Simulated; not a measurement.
# The cost of calculations on C8H19O3P

C8H19O3P has 31 atoms, and is taken here with a charge of −1 and with spin multiplicity 2. A run at the PBE0-D4/def2-SVP level (267 basis functions) needed 22 s, on 4 threads of an Arm Neoverse V2. Every run below took under a minute.

Neighbour distances include: P–O 1.50 to 1.65 Å, C–P 1.81 Å, C–C 1.53 to 1.54 Å, O–H 0.98 Å. Single points, run with an electronic-structure code. Settings: unrestricted; no search from other starts. Hardware for each run: 4 threads of an Arm Neoverse V2.

| Method | Basis | Energy (hartree) | Wall time | Notes |
| --- | --- | --- | --- | --- |
| PBE-D4 | def2-SVP (267 functions) | −882.01295 | 11 s | started from an earlier run |
| HSE06-D3(BJ) | STO-3G (83 functions) | −871.46594 | 8.0 s |  |
| PBE0-D4 | def2-SVP (267 functions) | −882.08845 | 22 s |  |
| r²SCANh-D4 | def2-SVP (267 functions) | −882.45857 | 35 s | started from an earlier run |

No ratio to PBE-D4/def2-SVP is drawn for HSE06-D3(BJ)/STO-3G, PBE0-D4/def2-SVP or r²SCANh-D4/def2-SVP, because of different settings or a start from an earlier run. The highest filled level lies above zero in at least one run, where the extra charge is then held only by the finite basis.

The PBE0-D4/def2-SVP run was launched with `dft run in.yaml --threads 4 --pin off --events-out ev --progress --plain --max-ram 6963MiB`.

Times are wall-clock times, each measured once on a shared host, where other jobs can slow it. The program was a development build of December 2026, and later builds may differ in speed. Results belong to these settings; their convergence is not shown here.
